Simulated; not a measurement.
# What RPBE and BHLYP cost for C2H4BrGaO

C2H4BrGaO has 9 atoms, and is taken here with a charge of −1 and with spin multiplicity 2. A run at the BHLYP-D3(BJ)-ATM/aug-cc-pVDZ level (177 basis functions) took 11 s, on 4 threads of an AMD EPYC 7B13 (Zen 3).

Neighbour distances include: C–Br 1.88 Å, Ga–O 1.81 Å, C–O 1.34 Å, C–C 1.33 Å. Single points, run with an electronic-structure code. Settings: unrestricted. Hardware for each run: 4 threads of an AMD EPYC 7B13 (Zen 3).

| Method | Basis | Energy (hartree) | Wall time | Notes |
| --- | --- | --- | --- | --- |
| RPBE-D3(BJ) | def2-mTZVP (146 functions) | −4652.66720 | 2.9 s |  |
| BHLYP-D3(BJ)-ATM | aug-cc-pVDZ (177 functions) | −4652.68880 | 11 s | density fitting |

No ratio is drawn from the two times, since the runs differ in settings.

The BHLYP-D3(BJ)-ATM/aug-cc-pVDZ run was launched with `dft run in.yaml --threads 4 --pin off --events-out ev --progress --plain --max-ram 10444MiB`.

Each time is the wall time of a single run on a shared host, where other jobs can slow it. The program was a development build of December 2026, and later builds may differ in speed. Unless noted, its times include a search for a lower state from other starts. Results belong to these settings; their convergence is not shown here.
